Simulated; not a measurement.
# Timings for Ga2GeH6: BLYP and ωB97M-V

Ga2GeH6 has 9 atoms, and is taken here with a charge of +1 and with spin multiplicity 2. A run at the ωB97M-V/6-31G level (93 basis functions) took 8.0 s, on 4 threads of an AMD EPYC 9R45 (Zen 5). Every run below took under ten seconds.

Neighbour distances: Ga–Ge 2.46 Å, Ga–Ga 2.46 Å, Ge–H 1.54 Å, Ga–H 1.58 Å. Single point with forces, computed with an electronic-structure code. Settings: cc-pVDZ (111 functions); unrestricted. BLYP-D3(BJ)-ATM took 2.2 s on 4 threads of an AMD EPYC 9R45 (Zen 5). Result: energy −5930.07192 hartree.

Another geometry was used too. Neighbour distances: Ga–Ge 2.54 Å, Ga–Ga 2.49 Å, Ge–H 1.43 to 1.60 Å, Ga–H 1.52 to 1.56 Å. The geometry need not be a minimum. Single point, run with an electronic-structure code. Settings: 6-31G (93 functions); unrestricted. ωB97M-V took 8.0 s on 4 threads of an AMD EPYC 9R45 (Zen 5). Result: energy −5928.57272 hartree.

The ωB97M-V/6-31G run was launched with `dft run in.yaml --threads 4 --pin off --events-out ev --progress --plain --max-ram 10444MiB`.

Each time is the wall time of a single run on a host shared with other jobs, which makes it rough. The program was a development build of December 2026, and later builds may differ in speed. Unless noted, its times include a search for a lower state from other starts. The results hold for the settings shown, and need not be converged.
